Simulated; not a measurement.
# CH6GeOSi: results and run times by method

CH6GeOSi (SMILES [CH3][GeH]1[O][SiH2]1) has 10 atoms, and is taken here as neutral and with spin multiplicity 1. A run at the CCSD(T)/def2-TZVPP level (236 basis functions) finished in 74 s, on 4 threads of a virtual AMD Turin.

Neighbour distances include: Ge–Si 2.26 Å, Ge–O 1.89 Å, Ge–C 1.94 Å, Si–O 1.65 Å. Single points, run with an electronic-structure code. Each one ran with 4 threads of a virtual AMD Turin.

| Method | Basis | Energy (hartree) | Correlation energy (hartree) | HOMO–LUMO gap (eV) | Dipole (D) | Wall time | Notes |
| --- | --- | --- | --- | --- | --- | --- | --- |
| LDA | def2-TZVPP (236 functions) | −2478.25722 | – | 3.96 | – | 1.3 s |  |
| revPBE-D4 | def2-TZVPP (236 functions) | −2483.27562 | – | 4.07 | – | 1.8 s |  |
| B97M-V | def2-TZVPP (236 functions) | −2483.03088 | – | 4.47 | – | 4.8 s |  |
| r²SCAN-D4 | def2-TZVPP (236 functions) | −2483.41881 | – | 4.49 | 1.84 | 3.0 s | also forces |
| HSE06-D4 | def2-TZVPP (236 functions) | −2482.98959 | – | 5.16 | – | 2.5 s |  |
| PBE0-D4 | def2-TZVPP (236 functions) | −2483.00203 | – | 5.92 | – | 2.4 s |  |
| ωB97X-V | def2-TZVPP (236 functions) | −2483.23786 | – | 10.13 | – | 4.6 s |  |
| B2PLYP | def2-TZVPP (236 functions) | −2482.93517 | – | – | – | 3.3 s | 16 frozen orbitals |
| MP2 | def2-QZVPP (453 functions) | −2481.74827 | −1.09600 | – | – | 16 s | 16 frozen orbitals |
| RPA@PBE | def2-TZVPP (236 functions) | −2481.82103 | −1.29603 | – | – | 3.2 s | 16 frozen orbitals |
| CCSD(T) | def2-TZVPP (236 functions) | −2481.45116 | −0.85565 | – | – | 74 s | 16 frozen orbitals |

On like hardware and at like settings, B2PLYP/def2-TZVPP took about 2.6 times as long as LDA/def2-TZVPP, RPA@PBE/def2-TZVPP about 2.5 times and CCSD(T)/def2-TZVPP about 58 times. No ratio to LDA/def2-TZVPP is drawn for r²SCAN-D4/def2-TZVPP or MP2/def2-QZVPP, since the runs differ in settings.

Each time is the wall time of a single run on a host shared with other jobs, which makes it rough. The times of the program are those of a development build of December 2026. Unless noted, its times include a search for a lower state from other starts. Results belong to these settings; their convergence is not shown here.
